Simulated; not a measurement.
# The cost of calculations on Hg7CdTe8

The system is a crystal of composition Hg7CdTe8. A run at the r²SCAN level (16 atoms, 6×6×6 k mesh) finished in 98 s, on 4 threads of an Intel Xeon at 2.7 GHz. Every run below took under five minutes.

Cell: 16 atoms, space group F-43m, edges of 9.203 Å, angles of 60°, 34.44 Å³ per atom. Single points with forces, stress and bands on a path, run with an electronic-structure code. Settings: a 6×6×6 k mesh; no spin polarisation. Hardware for each run: 4 threads of an Intel Xeon at 2.7 GHz.
- PBEsol (plane waves to 420 eV with PAW): 55 s; no gap, pressure 0.0 GPa, largest force 0.006 eV/Å
- r²SCAN (plane waves to 500 eV with PAW): 98 s; no gap, pressure 1.3 GPa, largest force 0.004 eV/Å

No cost ratio is given, since the runs differ in settings.

The r²SCAN run was launched with `dft run input.yaml --threads 4 --pin off --max-ram 10240MiB --backend cpu --events-out ev --progress --plain --runs-dir out`.

Each time is the wall time of a single run on a shared host, where other jobs can slow it. The program was a development build of December 2026, and later builds may differ in speed. The results hold for the settings shown, and need not be converged.
